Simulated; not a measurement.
# Timings for C8H22N4W: PBE, MP2 and more

C8H22N4W has 35 atoms, and is taken here as neutral and with spin multiplicity 3, which need not be its ground state. A run at the MP2/def2-SVP level (310 basis functions) needed 51 s, on 4 threads of an Arm Neoverse V2, building on an earlier run. Every run below took under a minute.

Neighbour distances include: W–N 1.77 to 1.96 Å, C–N 1.43 Å, C–C 1.53 to 1.54 Å, N–H 1.02 Å. Single points, computed with an electronic-structure code. Settings: def2-SVP (310 functions); unrestricted; no search from other starts; core potential; started from an earlier run. Each run used 4 threads of an Arm Neoverse V2.
- PBE-D4: 18 s; energy −603.21714 hartree
- r²SCAN-D4: 38 s; energy −603.57150 hartree
- PBE0-D4: 33 s; energy −603.22154 hartree
- MP2 (12 frozen orbitals): 51 s; energy −601.71593 hartree, correlation energy −2.16681 hartree

No ratio to PBE-D4 is drawn for r²SCAN-D4, PBE0-D4 or MP2, because of a start from an earlier run.

The MP2 run was launched with `dft run in.yaml --threads 4 --pin off --events-out ev --progress --plain --max-ram 6963MiB`.

Times are wall-clock times, each measured once on a shared host, where other jobs can slow it. The times of the program are those of a development build of December 2026. Results belong to these settings; their convergence is not shown here.
